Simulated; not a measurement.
C4H10GeO at 3 levels of theory: results, times and hardware

C4H10GeO (SMILES C[CH]([GeH3])CC=O) has 16 atoms, and is taken here as neutral and with spin multiplicity 1. A run at the CCSD(T)/def2-SVP level (152 basis functions) needed 1.8 min, on 2 threads of an Intel Xeon at 2.5 GHz (Skylake/Cascade Lake). Every run below took under five minutes.

Neighbour distances include: Ge–C 1.99 Å, C–O 1.21 Å, C–C 1.50 to 1.53 Å, Ge–H 1.53 to 1.54 Å. Single points, run with an electronic-structure code. Each one ran with 2 threads of an Intel Xeon at 2.5 GHz (Skylake/Cascade Lake).

Method   Basis                       Energy (hartree)  Correlation energy (hartree)  Wall time  Notes
MP2      def2-TZVPP (343 functions)  −2308.77216       −1.17959                      39 s       14 frozen orbitals
CCSD(T)  def2-SVP (152 functions)    −2308.13901       −1.07123                      1.8 min    14 frozen orbitals

No cost ratio is given, since the runs differ in settings.

Another geometry was used too. Neighbour distances include: Ge–C 2.00 Å, C–O 1.20 Å, C–C 1.49 to 1.52 Å, Ge–H 1.49 to 1.51 Å. Single point, computed with an electronic-structure code. Settings: def2-SVP (152 functions); no search from other starts. r²SCAN-D4 took 6.3 s on 2 threads of an Intel Xeon at 2.5 GHz (Skylake/Cascade Lake). Result: energy −2310.07068 hartree, HOMO–LUMO gap 4.52 eV.

The CCSD(T)/def2-SVP run was launched with:
    dft run input.yaml --threads 2 --pin off --max-ram 5220MiB --events-out events.jsonl --progress --plain --runs-dir runs

Each time is the wall time of a single run on a host shared with other jobs, which makes it rough. The times of the program are those of a development build of December 2026. Unless noted, its times include a search for a lower state from other starts. Results belong to these settings; their convergence is not shown here.
